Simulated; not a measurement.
# What PBE and PBE0 cost for C5H8BP

C5H8BP has 15 atoms, and is taken here as neutral and with spin multiplicity 3, which need not be its ground state. A run at the PBE0-D4/def2-TZVP level (271 basis functions) finished in 49 s, on 4 threads of an Intel Xeon at 2.5 GHz. Every run below took under a minute.

Neighbour distances include: C–P 1.71 Å, B–P 1.91 Å, C–C 1.39 to 1.40 Å, C–H 1.09 Å. Single points, run with an electronic-structure code. Settings: def2-TZVP (271 functions); unrestricted; no search from other starts. Each one ran with 4 threads of an Intel Xeon at 2.5 GHz.
- PBE-D4 (started from an earlier run): 12 s; energy −561.04175 hartree
- r²SCAN-D4 (started from an earlier run): 50 s; energy −561.33508 hartree
- PBE0-D4: 49 s; energy −561.09512 hartree

No ratio to PBE-D4 is drawn for r²SCAN-D4 or PBE0-D4, because of different settings or a start from an earlier run.

The PBE0-D4 run was launched with `dft run in.yaml --threads 4 --pin off --events-out ev --progress --plain --max-ram 4787MiB`.

Times are wall-clock times, each measured once on a host shared with other jobs, which makes it rough. The times of the program are those of a development build of December 2026. The results hold for the settings shown, and need not be converged.
